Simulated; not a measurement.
# How long does CCSD(T) take for Cd2S2?

Cd2S2 has 4 atoms, and is taken here as neutral and with spin multiplicity 1. A run at the CCSD(T)/def2-TZVP level (154 basis functions) took 19 s, on 2 threads of an Arm Neoverse V2, building on an earlier run.

Neighbour distances: Cd–Cd 2.77 Å, Cd–S 2.46 Å. Single points, run with an electronic-structure code. Settings: def2-TZVP (154 functions); no search from other starts; core potential; started from an earlier run. Each one ran with 2 threads of an Arm Neoverse V2.

| Method | Energy (hartree) | Correlation energy (hartree) | HOMO–LUMO gap (eV) | Wall time | Notes |
| --- | --- | --- | --- | --- | --- |
| LDA | −1128.69304 | – | 1.15 | 1.4 s |  |
| PBE-D4 | −1131.67379 | – | 1.22 | 2.5 s |  |
| B97M-V | −1131.78149 | – | 1.43 | 12 s |  |
| r²SCAN-D4 | −1132.05963 | – | 1.55 | 7.5 s |  |
| HF | −1128.86335 | – | 7.85 | 2.0 s |  |
| B3LYP-D4 | −1132.14548 | – | 2.46 | 4.1 s |  |
| LC-ωPBE | −1131.78175 | – | 7.36 | 3.4 s |  |
| ωB97X-V | −1131.80331 | – | 6.89 | 11 s |  |
| RPA@PBE | −1130.64949 | −1.86824 | – | 6.5 s | 10 frozen orbitals |
| CCSD(T) | −1130.21891 | −1.35555 | – | 19 s | 10 frozen orbitals |

No ratio to PBE-D4 is drawn for the higher levels, because of a start from an earlier run.

The CCSD(T) run was launched with `dft run in.yaml --threads 2 --pin off --events-out ev --progress --plain --max-ram 4352MiB`.

Each time is the wall time of a single run on a shared host, where other jobs can slow it. The times of the program are those of a development build of December 2026. The results hold for the settings shown, and need not be converged.
